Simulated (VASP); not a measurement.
# How long does HSE06 take for Ga2Sb?

The system is a crystal of composition Ga2Sb. A run at the HSE06 level (3 atoms, 3×3×2 k mesh) took 7.2 min in VASP, with 1 MPI rank on an AMD EPYC (Zen 3).

Cell: 3 atoms, space group P6/mmm, edges of 3.932, 3.932 and 4.491 Å, angles of 90°, 90° and 120°, 20.04 Å³ per atom. Single points with forces, stress and fields on a grid, run with VASP 6.6.1. Settings: no spin polarisation.

| Method | Basis | k mesh | Gap (eV) | Pressure (GPa) | Wall time | Hardware |
| --- | --- | --- | --- | --- | --- | --- |
| PBE | PAW (Ga_d, Sb), 500 eV | 10×10×8 | none | 15.1 | 70 s | 1 MPI rank, Intel Xeon Platinum 8481C (Sapphire Rapids) |
| HSE06 | PAW (Ga_d, Sb), 400 eV | 3×3×2 | none | 14.9 | 7.2 min | 1 MPI rank, AMD EPYC (Zen 3) |

No cost ratio is given, since the runs differ in hardware and settings. The time of HSE06 includes a first step with PBE, which took 9.7 s.

Each step of the HSE06 run was launched with `mpirun -np 1 vasp_std > vasp.out`.

Times are wall-clock times, each measured once on a host shared with other jobs, which makes it rough. The 3×3×2 mesh is coarse, and a denser one would cost more. The results hold for the settings shown, and need not be converged.
